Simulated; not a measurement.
# Timings for LaSi: PBEsol, r²SCAN and more

The system is a crystal of composition LaSi. A relaxation at fixed volume at the r²SCAN-D3(BJ)-ATM level (8 atoms, 6×6×4 k mesh) finished in 67 s, on 8 threads of an Intel Xeon at 2.5 GHz (Skylake/Cascade Lake). Every run below took under five minutes.

Starting cell: 8 atoms, space group Cmcm, edges of 7.133, 7.133 and 6.647 Å, angles of 90°, 90° and 142.5°, 25.73 Å³ per atom. Relaxations at fixed volume, run with an electronic-structure code. Settings: a 6×6×4 k mesh; no spin polarisation. Each run used 8 threads of an Intel Xeon at 2.5 GHz (Skylake/Cascade Lake).
- PBEsol-D3(BJ) (plane waves to 420 eV with PAW): 32 s; no gap
- revPBE-D3(BJ) (plane waves to 420 eV with PAW): 31 s; no gap
- r²SCAN-D3(BJ)-ATM (plane waves to 500 eV with PAW): 67 s; no gap

No ratio to PBEsol-D3(BJ) is drawn for r²SCAN-D3(BJ)-ATM, since the runs differ in settings.

The r²SCAN-D3(BJ)-ATM run was launched with `dft run input.yaml --threads 8 --pin off --max-ram 12288MiB --backend cpu --events-out ev --progress --plain --runs-dir out`.

Each time is the wall time of a single run on a host shared with other jobs, which makes it rough. The program was a development build of December 2026, and later builds may differ in speed. The results hold for the settings shown, and need not be converged.
